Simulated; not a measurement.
# C3H5Al at 6 levels of theory: results, times and hardware

C3H5Al (SMILES CC#[C][AlH2]) has 9 atoms, and is taken here as neutral and with spin multiplicity 1. A run at the CCSD(T)/def2-TZVPP level (205 basis functions) needed 52 s, on 2 threads of an Arm Neoverse V1. Every run below took under a minute.

Neighbour distances: Al–C 1.89 Å, C–C 1.21 to 1.45 Å, Al–H 1.58 Å, C–H 1.09 Å. Single points, computed with an electronic-structure code. Settings: def2-TZVPP (205 functions). Each run used 2 threads of an Arm Neoverse V1.
- PBE-D4: 2.1 s; energy −359.44472 hartree
- r²SCAN-D4: 4.6 s; energy −359.64139 hartree
- B3LYP-D4: 2.4 s; energy −359.78553 hartree
- PBE0-D4: 2.7 s; energy −359.48118 hartree, HOMO–LUMO gap 5.92 eV
- ωB97M-V: 9.0 s; energy −359.66757 hartree
- CCSD(T) (8 frozen orbitals): 52 s; energy −359.04499 hartree, correlation energy −0.61122 hartree

At the same numerical settings on the same kind of machine, r²SCAN-D4 took about 2.2 times as long as PBE-D4, ωB97M-V about 4.3 times and CCSD(T) about 25 times.

The CCSD(T) run was launched with `dft run in.yaml --threads 2 --pin off --events-out ev --progress --plain --max-ram 4352MiB`.

Times are wall-clock times, each measured once on a shared host, where other jobs can slow it. The program was a development build of December 2026, and later builds may differ in speed. Unless noted, its times include a search for a lower state from other starts. Results belong to these settings; their convergence is not shown here.
